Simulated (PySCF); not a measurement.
What ωB97X-D and PBE0 cost for C5H12FGaO

C5H12FGaO (SMILES FCC1CC[O+]([GaH3-])C1) has 20 atoms, and is taken here as neutral and with spin multiplicity 1. An NMR calculation at the PBE0/pcSseg-1 level (220 basis functions) finished in 57 s in PySCF, on 1 thread of an Arm Neoverse V1. Every run below took under five minutes.

Neighbour distances include: Ga–O 2.11 Å, C–F 1.37 Å, C–O 1.43 to 1.44 Å, C–C 1.51 to 1.53 Å. NMR calculations, run with PySCF 2.14.0 (with in-house routines). Settings: pcSseg-1 (220 functions); density fitting. Each one ran with 1 thread of an Arm Neoverse V1.

Method   Mean C shielding (ppm)  Mean H shielding (ppm)  HOMO–LUMO gap (eV)  Wall time  Notes
PBE0     125.1                   27.56                   8.10                57 s       continuum solvent, chloroform; also field gradients
ωB97X-D  125.6                   27.73                   11.45               61 s

No ratio is drawn from the two times, since the runs differ in settings.

Each time is the wall time of a single run on a shared host, where other jobs can slow it. The results hold for the settings shown, and need not be converged.
